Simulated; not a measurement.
# How long does CCSD(T) take for C3H9ClS3Sn?

C3H9ClS3Sn (SMILES C[S][Sn]([Cl])([S]C)[S]C) has 17 atoms, and is taken here as neutral and with spin multiplicity 1. A run at the CCSD(T)/def2-TZVPP level (437 basis functions) finished in 32 s, on one NVIDIA H100 GPU and 4 threads of an AMD EPYC 7R13 (Zen 3). Every run below took under a minute.

Neighbour distances: Sn–Cl 2.34 Å, Sn–S 2.38 to 2.39 Å, C–S 1.82 Å, C–H 1.09 Å. Single points, run with an electronic-structure code. Settings: core potential. Each run used one NVIDIA H100 GPU and 4 threads of an AMD EPYC 7R13 (Zen 3).

| Method | Basis | Energy (hartree) | Correlation energy (hartree) | HOMO–LUMO gap (eV) | Dipole (D) | Wall time | Notes |
| --- | --- | --- | --- | --- | --- | --- | --- |
| BLYP-D4 | def2-TZVPP (437 functions) | −1988.94665 | – | 3.22 | – | 2.3 s |  |
| revPBE-D4 | def2-TZVPP (437 functions) | −1988.80378 | – | 3.35 | – | 2.5 s |  |
| B97M-V | def2-TZVPP (437 functions) | −1988.63148 | – | 3.95 | – | 3.5 s |  |
| r²SCAN-D4 | def2-TZVPP (437 functions) | −1988.95033 | – | 3.74 | 2.32 | 3.1 s | also forces |
| HSE06-D4 | def2-TZVPP (437 functions) | −1988.31889 | – | 4.62 | – | 3.0 s |  |
| LC-ωPBE | def2-TZVPP (437 functions) | −1988.53288 | – | 10.24 | – | 3.0 s |  |
| PBE0-D4 | def2-TZVPP (437 functions) | −1988.35841 | – | 5.38 | – | 2.5 s |  |
| B2PLYP | def2-TZVPP (437 functions) | −1988.20770 | – | – | – | 3.2 s | 27 frozen orbitals |
| MP2 | def2-QZVPP (803 functions) | −1986.45076 | −1.88375 | – | – | 6.0 s | 27 frozen orbitals |
| RPA@PBE | def2-TZVPP (437 functions) | −1986.94050 | −2.53406 | – | – | 3.9 s | 27 frozen orbitals |
| CCSD(T) | def2-TZVPP (437 functions) | −1986.23275 | −1.71981 | – | – | 32 s | 27 frozen orbitals |

No ratio to BLYP-D4/def2-TZVPP is drawn for the higher levels, because of different settings or a GPU on a shared host.

The CCSD(T)/def2-TZVPP run was launched with `dft run in.yaml --threads 4 --pin off --events-out ev --progress --plain --max-ram 46080MiB --backend cuda --devices 0, --max-vram 37GiB`.

Times are wall-clock times, each measured once on a host shared with other jobs, which makes it rough. Other jobs may have used the GPU too. The program was a development build of December 2026, and later builds may differ in speed. Unless noted, its times include a search for a lower state from other starts. The results hold for the settings shown, and need not be converged.
